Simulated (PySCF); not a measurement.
# The cost of calculations on LaPH3

LaPH3 has 5 atoms, and is taken here with a charge of +2 and with spin multiplicity 1. A run at the CAM-B3LYP level (64 basis functions) finished in 2.6 s in PySCF, on 2 threads of an Intel Xeon Platinum 8488C (Sapphire Rapids), building on an earlier run. Every run below took under ten seconds.

Neighbour distances: La–P 3.27 Å, P–H 1.42 Å. Single points with forces, run with PySCF 2.14.0. Settings: La lcecp-0-SVP with ECP47, P def2-SVP, H def2-SVP (64 functions); density fitting; one f electron in the core, outside the multiplicity; started from an earlier run. Each run used 2 threads of an Intel Xeon Platinum 8488C (Sapphire Rapids).

| Method | Energy (hartree) | HOMO–LUMO gap (eV) | Wall time |
| --- | --- | --- | --- |
| CAM-B3LYP | −368.53092 | 8.19 | 2.6 s |
| TPSSh | −368.59307 | 5.38 | 3.0 s |

No ratio is drawn from the two times, because of a start from an earlier run.

The CAM-B3LYP run was launched with `OMP_NUM_THREADS=2 python run.py`.

Times are wall-clock times, each measured once on a host shared with other jobs, which makes it rough. The results hold for the settings shown, and need not be converged.
